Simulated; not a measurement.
# Timings for C3H6BrGeN: r²SCAN, CCSD(T) and more

C3H6BrGeN (SMILES C#C[CH2][GeH]([NH2])[Br]) has 12 atoms, and is taken here as neutral and with spin multiplicity 1. A run at the CCSD(T)/def2-SVP level (150 basis functions) finished in 35 s, on 4 threads of an Arm Neoverse V2. Every run below took under a minute.

Neighbour distances include: Ge–Br 2.37 Å, Ge–N 1.84 Å, Ge–C 1.98 Å, C–C 1.22 to 1.45 Å. Single points, run with an electronic-structure code. Each run used 4 threads of an Arm Neoverse V2.

| Method | Basis | Energy (hartree) | Correlation energy (hartree) | Wall time | Notes |
| --- | --- | --- | --- | --- | --- |
| MP2 | def2-TZVPP (304 functions) | −4820.62003 | −1.21825 | 7.8 s | 22 frozen orbitals |
| CCSD(T) | def2-SVP (150 functions) | −4819.71005 | −1.08808 | 35 s | 22 frozen orbitals |

No cost ratio is given, since the runs differ in settings.

Another geometry was used too. Neighbour distances include: Ge–Br 2.28 Å, Ge–N 1.81 Å, Ge–C 2.03 Å, C–C 1.20 to 1.44 Å. Single point, run with an electronic-structure code. Settings: def2-SVP (150 functions); no search from other starts. r²SCAN-D4 took 1.6 s on 4 threads of an Arm Neoverse V2. Result: energy −4823.01129 hartree.

The CCSD(T)/def2-SVP run was launched with `dft run input.yaml --threads 4 --pin off --max-ram 7830MiB --events-out events.jsonl --progress --plain --runs-dir runs`.

Times are wall-clock times, each measured once on a host shared with other jobs, which makes it rough. The times of the program are those of a development build of December 2026. Unless noted, its times include a search for a lower state from other starts. The results hold for the settings shown, and need not be converged.
